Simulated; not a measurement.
Timings for AlBSiH5Cl: HF and r²SCAN

AlBSiH5Cl (SMILES [BH3-][SiH+][AlH][Cl]) has 9 atoms, and is taken here as neutral and with spin multiplicity 1. A run at the r²SCAN-D4/def2-SVP level (93 basis functions) finished in 1.4 s, on 2 threads of an Intel Xeon Platinum 8259CL (Cascade Lake). Every run below took under ten seconds.

Neighbour distances include: Al–Cl 2.03 Å, Al–Si 2.45 Å, B–Si 1.98 Å, Si–H 1.52 Å. Single points, run with an electronic-structure code. Hardware for each run: 2 threads of an Intel Xeon Platinum 8259CL (Cascade Lake).

Method     Basis                    Energy (hartree)  HOMO–LUMO gap (eV)  Wall time  Notes
r²SCAN-D4  def2-SVP (93 functions)  −1019.51970       1.91                1.4 s      no search from other starts
HF         STO-3G (37 functions)    −1006.48983       –                   0.22 s

No cost ratio is given, since the runs differ in settings.

The r²SCAN-D4/def2-SVP run was launched with:
    dft run input.yaml --threads 2 --pin off --max-ram 4350MiB --events-out events.jsonl --progress --plain --runs-dir runs

Times are wall-clock times, each measured once on a shared host, where other jobs can slow it. The program was a development build of December 2026, and later builds may differ in speed. Unless noted, its times include a search for a lower state from other starts. The results hold for the settings shown, and need not be converged.
